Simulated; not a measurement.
# B2SiH3F at 8 levels of theory: results, times and hardware

B2SiH3F has 7 atoms, and is taken here with a charge of +1 and with spin multiplicity 2. A run at the CCSD(T)/def2-TZVPP level (177 basis functions) finished in 2.0 min, on 2 threads of an Arm Neoverse V1. Every run below took under five minutes.

Neighbour distances include: B–Si 1.86 Å, B–F 1.27 Å, B–B 1.54 Å, Si–H 1.49 Å. Single points, computed with an electronic-structure code. Settings: unrestricted. Hardware for each run: 2 threads of an Arm Neoverse V1.

| Method | Basis | Energy (hartree) | Correlation energy (hartree) | Wall time | Notes |
| --- | --- | --- | --- | --- | --- |
| PBE-D4 | def2-TZVPP (177 functions) | −440.24027 | – | 3.0 s |  |
| r²SCAN-D4 | def2-TZVPP (177 functions) | −440.46547 | – | 6.0 s |  |
| B3LYP-D4 | def2-TZVPP (177 functions) | −440.60333 | – | 4.8 s |  |
| PBE0-D4 | def2-TZVPP (177 functions) | −440.27745 | – | 4.3 s |  |
| ωB97M-V | def2-TZVPP (177 functions) | −440.49108 | – | 14 s |  |
| B2PLYP | def2-TZVPP (177 functions) | −440.33791 | – | 6.5 s | 8 frozen orbitals |
| MP2 | def2-QZVPP (331 functions) | −439.82394 | −0.56035 | 22 s | 8 frozen orbitals |
| CCSD(T) | def2-TZVPP (177 functions) | −439.82239 | −0.57446 | 2.0 min | 8 frozen orbitals |

No ratio to PBE-D4/def2-TZVPP is drawn for the higher levels, because of different settings or searches for a lower state.

The CCSD(T)/def2-TZVPP run was launched with `dft run in.yaml --threads 2 --pin off --events-out ev --progress --plain --max-ram 4352MiB`.

Each time is the wall time of a single run on a shared host, where other jobs can slow it. The program was a development build of December 2026, and later builds may differ in speed. Unless noted, its times include a search for a lower state from other starts. The results hold for the settings shown, and need not be converged.
